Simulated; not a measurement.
# Timings for GaSiHOF: PBE0, CCSD(T) and more

GaSiHOF (SMILES O[Si].[F][Ga]) has 5 atoms, and is taken here as neutral and with spin multiplicity 2. A run at the CCSD(T)/def2-SVP level (83 basis functions) needed 28 s, on 1 thread of an Intel Xeon Platinum 8259CL (Cascade Lake).

Neighbour distances: Ga–F 1.86 Å, Si–O 1.63 Å, O–H 1.00 Å. No bond of normal length joins GaF and SiHO, which come within 1.60 Å. Single points, computed with an electronic-structure code. Settings: unrestricted. Each one ran with 1 thread of an Intel Xeon Platinum 8259CL (Cascade Lake).

| Method | Basis | Energy (hartree) | Correlation energy (hartree) | Dipole (D) | Wall time | Notes |
| --- | --- | --- | --- | --- | --- | --- |
| PBE0 | def2-TZVPD (186 functions) | −2389.59533 | – | 2.18 | 25 s | also forces |
| MP2 | def2-TZVPP (166 functions) | −2387.98479 | −0.78601 | – | 28 s | 16 frozen orbitals |
| CCSD(T) | def2-SVP (83 functions) | −2387.29341 | −0.67462 | – | 28 s | 16 frozen orbitals |

No ratio to PBE0/def2-TZVPD is drawn for MP2/def2-TZVPP or CCSD(T)/def2-SVP, since the runs differ in settings.

The CCSD(T)/def2-SVP run was launched with `dft run input.yaml --threads 1 --pin off --max-ram 2610MiB --events-out events.jsonl --progress --plain --runs-dir runs`.

Each time is the wall time of a single run on a host shared with other jobs, which makes it rough. The times of the program are those of a development build of December 2026. Unless noted, its times include a search for a lower state from other starts. Results belong to these settings; their convergence is not shown here.
